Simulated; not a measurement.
# How long does CCSD(T) take for C6H4F2?

C6H4F2 has 12 atoms, and is taken here with a charge of +1 and with spin multiplicity 2. A run at the CCSD(T)/def2-TZVPP level (304 basis functions) needed 26 s, on one NVIDIA H100 GPU and 2 threads of an AMD EPYC 7R13 (Zen 3). Every run below took under a minute.

Neighbour distances: C–F 1.34 Å, C–C 1.38 to 1.39 Å, C–H 1.08 Å. Single points, run with an electronic-structure code. Settings: unrestricted. Hardware for each run: one NVIDIA H100 GPU and 2 threads of an AMD EPYC 7R13 (Zen 3).

| Method | Basis | Energy (hartree) | Correlation energy (hartree) | Wall time | Notes |
| --- | --- | --- | --- | --- | --- |
| PBE-D4 | def2-TZVPP (304 functions) | −430.08931 | – | 5.5 s |  |
| r²SCAN-D4 | def2-TZVPP (304 functions) | −430.34943 | – | 6.0 s |  |
| B3LYP-D4 | def2-TZVPP (304 functions) | −430.57513 | – | 7.0 s |  |
| PBE0-D4 | def2-TZVPP (304 functions) | −430.09854 | – | 4.3 s |  |
| ωB97M-V | def2-TZVPP (304 functions) | −430.41979 | – | 12 s |  |
| B2PLYP | def2-TZVPP (304 functions) | −430.24468 | – | 7.0 s | 8 frozen orbitals |
| MP2 | def2-QZVPP (576 functions) | −429.75828 | −1.46555 | 11 s | 8 frozen orbitals |
| CCSD(T) | def2-TZVPP (304 functions) | −429.73411 | −1.45934 | 26 s | 8 frozen orbitals |

No ratio to PBE-D4/def2-TZVPP is drawn for the higher levels, because of different settings or searches for a lower state.

The CCSD(T)/def2-TZVPP run was launched with `dft run in.yaml --threads 2 --pin off --events-out ev --progress --plain --max-ram 22528MiB --backend cuda --devices 0, --max-vram 18GiB`.

Each time is the wall time of a single run on a host shared with other jobs, which makes it rough. Other jobs may have used the GPU too. The program was a development build of December 2026, and later builds may differ in speed. Unless noted, its times include a search for a lower state from other starts. The results hold for the settings shown, and need not be converged.
